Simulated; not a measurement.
# Timings for Al2Si: PBE, CCSD(T) and more

Al2Si has 3 atoms, and is taken here as neutral and with spin multiplicity 1. A run at the CCSD(T)/def2-TZVPP level (126 basis functions) took 11 s, on 4 threads of an Arm Neoverse V2, building on an earlier run.

Neighbour distances: Al–Si 2.37 Å, Al–Al 2.50 Å. Single points, run with an electronic-structure code. Settings: no search from other starts; started from an earlier run. Each run used 4 threads of an Arm Neoverse V2.

| Method | Basis | Energy (hartree) | Correlation energy (hartree) | HOMO–LUMO gap (eV) | Dipole (D) | Wall time | Notes |
| --- | --- | --- | --- | --- | --- | --- | --- |
| PBE-D4 | def2-TZVP (111 functions) | −773.87614 | – | 0.47 | – | 0.50 s |  |
| r²SCAN-D4 | def2-TZVP (111 functions) | −774.19217 | – | 0.58 | 1.54 | 1.2 s | also forces |
| HF | def2-TZVP (111 functions) | −772.65996 | – | 5.99 | – | 0.45 s |  |
| CAM-B3LYP-D4 | def2-TZVP (111 functions) | −774.26836 | – | 3.76 | – | 0.80 s |  |
| LC-ωPBE | def2-TZVP (111 functions) | −773.95703 | – | 5.56 | – | 0.95 s |  |
| ωB97M-V | def2-TZVP (111 functions) | −774.22291 | – | 5.25 | – | 2.9 s |  |
| MP2 | def2-TZVP (111 functions) | −772.90674 | −0.24678 | – | – | 1.9 s | 15 frozen orbitals |
| RPA@PBE | def2-TZVP (111 functions) | −773.07650 | −0.45110 | – | – | 1.5 s | 15 frozen orbitals |
| CCSD(T) | def2-TZVPP (126 functions) | −772.95793 | −0.29787 | – | – | 11 s | 15 frozen orbitals |

No ratio to PBE-D4/def2-TZVP is drawn for the higher levels, because of different settings or a start from an earlier run.

The CCSD(T)/def2-TZVPP run was launched with `dft run in.yaml --threads 4 --pin off --events-out ev --progress --plain --max-ram 3916MiB`.

Times are wall-clock times, each measured once on a shared host, where other jobs can slow it. The program was a development build of December 2026, and later builds may differ in speed. Results belong to these settings; their convergence is not shown here.
